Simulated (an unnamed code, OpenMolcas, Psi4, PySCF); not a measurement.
CH3BFN at 18 levels of theory: results, times and hardware

CH3BFN (SMILES BC(=N)F) has 7 atoms, and is taken here as neutral and with spin multiplicity 1. A run at the CCSD(T)/def2-TZVPP level (166 basis functions) finished in 31 s in the unnamed code, on 2 threads of an Arm Neoverse V1.

Neighbour distances include: C–F 1.34 Å, C–N 1.26 Å, B–C 1.56 Å, N–H 1.02 Å. Single points, run with the unnamed code. Hardware for each run: 2 threads of an Arm Neoverse V1.

Method      Basis                       Energy (hartree)  Correlation energy (hartree)  HOMO–LUMO gap (eV)  Dipole (D)  Wall time  Notes
BLYP-D4     def2-TZVPP (166 functions)  −219.36169        –                             3.25                –           1.6 s
revPBE-D4   def2-TZVPP (166 functions)  −219.34575        –                             3.25                –           1.5 s
B97M-V      def2-TZVPP (166 functions)  −219.36433        –                             3.91                –           6.5 s
r²SCAN-D4   def2-TZVPP (166 functions)  −219.28618        –                             3.76                2.47        3.1 s      also forces
HSE06-D4    def2-TZVPP (166 functions)  −219.14611        –                             4.89                –           2.0 s
PBE0-D4     def2-TZVPP (166 functions)  −219.15709        –                             5.68                –           1.8 s
r²SCANh-D4  def2-TZVPP (166 functions)  −219.27390        –                             4.68                –           3.0 s
PBE-QIDH    def2-TZVPP (166 functions)  −219.12054        –                             –                   –           3.4 s      4 frozen orbitals
MP2         def2-QZVPP (318 functions)  −219.00181        −0.75485                      –                   –           12 s       4 frozen orbitals
RPA@PBE     def2-TZVPP (166 functions)  −219.31227        −1.12303                      –                   –           3.2 s      4 frozen orbitals
CCSD(T)     def2-TZVPP (166 functions)  −218.98826        −0.75118                      –                   –           31 s       4 frozen orbitals

With matching settings and hardware, PBE-QIDH/def2-TZVPP took about 2.1 times as long as BLYP-D4/def2-TZVPP, RPA@PBE/def2-TZVPP about 2.0 times and CCSD(T)/def2-TZVPP about 19 times. No ratio to BLYP-D4/def2-TZVPP is drawn for r²SCAN-D4/def2-TZVPP or MP2/def2-QZVPP, since the runs differ in settings.

Neighbour distances include: C–F 1.34 Å, C–N 1.26 Å, B–C 1.56 Å, N–H 1.02 Å. Single points, run with Psi4 1.11. Settings: def2-SVPD (107 functions).

Method   Energy (hartree)  Correlation energy (hartree)  HOMO–LUMO gap (eV)  Dipole (D)  Hardware                                             Notes
HF       −217.98594        –                             13.19               3.09        1 thread, Intel Xeon Platinum 8259CL (Cascade Lake)  also forces
ωB97M-V  −219.07759        –                             10.20               2.73        1 thread, Intel Xeon 6975P-C (Granite Rapids)
B2PLYP   −218.96086        –                             –                   –           1 thread, Intel Xeon 6975P-C (Granite Rapids)        4 frozen orbitals
MP2      −218.56472        −0.57879                      –                   –           1 thread, Intel Xeon Platinum 8259CL (Cascade Lake)  4 frozen orbitals
MP3      −218.58405        −0.59811                      –                   –           1 thread, Intel Xeon Platinum 8375C (Ice Lake)       4 frozen orbitals
CCSD     −218.59382        −0.60788                      –                   –           1 thread, Intel Xeon Platinum 8259CL (Cascade Lake)  4 frozen orbitals

MP2 gives 95 % of the correlation energy of CCSD.

The geometry is the same as just above. Single points with forces, run with PySCF 2.14.0.

Method  Basis                    Energy (hartree)  Correlation energy (hartree)  HOMO–LUMO gap (eV)  Dipole (D)  Hardware                    Notes
TPSS    6-31G (42 functions)     −219.27195        –                             3.16                2.75        1 thread, AMD EPYC (Zen 3)
HF      def2-SVP (71 functions)  −217.97147        –                             13.13               3.21        1 thread, AMD EPYC (Zen 3)
PBE0    def2-SVP (71 functions)  −218.89473        –                             5.57                2.57        1 thread, AMD EPYC (Zen 3)
MP2     pcseg-1 (71 functions)   −218.63469        −0.55177                      –                   –           1 thread, AMD EPYC (Zen 3)  4 frozen orbitals
CCSD    pcseg-0 (42 functions)   −217.88435        −0.39381                      –                   –           1 thread, Arm Neoverse V2   4 frozen orbitals

The geometry is the same as just above. Single points, computed with OpenMolcas 26.06. Each run used 1 thread of an Arm Neoverse V1.

Method  Basis                    Energy (hartree)  Correlation energy (hartree)  HOMO–LUMO gap (eV)  Dipole (D)  Notes
TPSS    6-31G (42 functions)     −219.27195        –                             3.16                2.75        also forces
HF      def2-SVP (71 functions)  −217.97147        –                             13.13               3.21        also forces
PBE0    def2-SVP (71 functions)  −218.89473        –                             5.57                2.57        also forces
MP2     pcseg-1 (71 functions)   −218.63469        −0.55177                      –                   –           4 frozen orbitals

The CCSD(T)/def2-TZVPP run was launched with:
    dft run in.yaml --threads 2 --pin off --events-out ev --progress --plain --max-ram 4352MiB

Times are wall-clock times, each measured once on a shared host, where other jobs can slow it. The unnamed code was a development build of December 2026, and later builds may differ in speed. Unless noted, its times include a search for a lower state from other starts. Results belong to these settings; their convergence is not shown here.
